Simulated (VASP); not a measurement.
# Timings for Ga3AlSb2: PBE and r²SCAN

The system is a crystal of composition Ga3AlSb2. A run at the r²SCAN level (6 atoms, 8×8×4 k mesh) finished in 9.6 min in VASP, with 1 MPI rank on an AMD EPYC (Zen 5). Every run below took under ten minutes.

Cell: 6 atoms, space group P4mm, edges of 3.982, 3.982 and 8.901 Å, angles of 90°, 23.52 Å³ per atom. Single points with forces and stress, computed with VASP 6.6.1. Settings: an 8×8×4 k mesh; no spin polarisation. Hardware for each run: 1 MPI rank on an AMD EPYC (Zen 5).
- PBE (plane waves to 500 eV with PAW (Al, Ga_d, Sb)): 2.2 min; no gap, pressure 0.1 GPa, largest force 0.011 eV/Å
- r²SCAN (plane waves to 550 eV with PAW (Al, Ga_d, Sb); also fields on a grid): 9.6 min; no gap, pressure −1.5 GPa, largest force 0.201 eV/Å

No cost ratio is given, since the runs differ in settings. The time of r²SCAN includes a first step with PBE, which took 2.2 min.

Each step of the r²SCAN run was launched with `mpirun -np 1 vasp_std > vasp.out`.

Each time is the wall time of a single run on a shared host, where other jobs can slow it. Results belong to these settings; their convergence is not shown here.
